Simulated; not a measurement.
# How long does PBE0 take for CH3FNO?

CH3FNO (SMILES N[C-](O)F) has 7 atoms, and is taken here with a charge of −1 and with spin multiplicity 1. A run at the PBE0/def2-TZVPD level (181 basis functions) took 3.9 s, on 1 thread of an Arm Neoverse V1.

Neighbour distances include: C–F 1.66 Å, C–O 1.45 Å, C–N 1.43 Å, O–H 0.96 Å. Single points, computed with an electronic-structure code. Hardware for each run: 2 threads of an Arm Neoverse V2.
- r²SCAN-D4 (def2-SVPD, 110 functions; no search from other starts): 1.1 s; energy −269.37145 hartree
- HF (STO-3G, 23 functions): 0.06 s; energy −264.48586 hartree

No ratio is drawn from the two times, since the runs differ in settings.

Another geometry was used too. Neighbour distances include: C–F 1.35 Å, C–O 1.34 Å, C–N 1.40 Å, O–H 0.97 Å. Single point, run with an electronic-structure code. Settings: def2-TZVPD (181 functions); no search from other starts. PBE0 took 3.9 s on 1 thread of an Arm Neoverse V1. Result: energy −269.49521 hartree.

The PBE0/def2-TZVPD run was launched with `dft run input.yaml --threads 1 --pin off --max-ram 2610MiB --events-out events.jsonl --progress --plain --runs-dir runs`.

Each time is the wall time of a single run on a shared host, where other jobs can slow it. The program was a development build of December 2026, and later builds may differ in speed. Unless noted, its times include a search for a lower state from other starts. Results belong to these settings; their convergence is not shown here.
